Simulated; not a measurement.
# CH4BrNaSi2: results and run times by method

CH4BrNaSi2 has 9 atoms, and is taken here as neutral and with spin multiplicity 1. A run at the CCSD(T)/def2-SVP level (117 basis functions) took 14 s, on 2 threads of an Arm Neoverse V2. Every run below took under a minute.

Neighbour distances include: Si–Br 2.38 Å, Na–Br 2.84 Å, Si–Si 2.34 Å, Na–Si 2.78 to 3.16 Å. Single points, run with an electronic-structure code. Each run used 2 threads of an Arm Neoverse V2.
- MP2 (def2-TZVPP, 251 functions; 21 frozen orbitals): 7.5 s; energy −3353.24774 hartree, correlation energy −0.86321 hartree
- CCSD(T) (def2-SVP, 117 functions; 21 frozen orbitals): 14 s; energy −3352.39876 hartree, correlation energy −0.63317 hartree

No cost ratio is given, since the runs differ in settings.

The CCSD(T)/def2-SVP run was launched with `dft run input.yaml --threads 2 --pin off --max-ram 4350MiB --events-out events.jsonl --progress --plain --runs-dir runs`.

Each time is the wall time of a single run on a shared host, where other jobs can slow it. The times of the program are those of a development build of December 2026. Unless noted, its times include a search for a lower state from other starts. The results hold for the settings shown, and need not be converged.
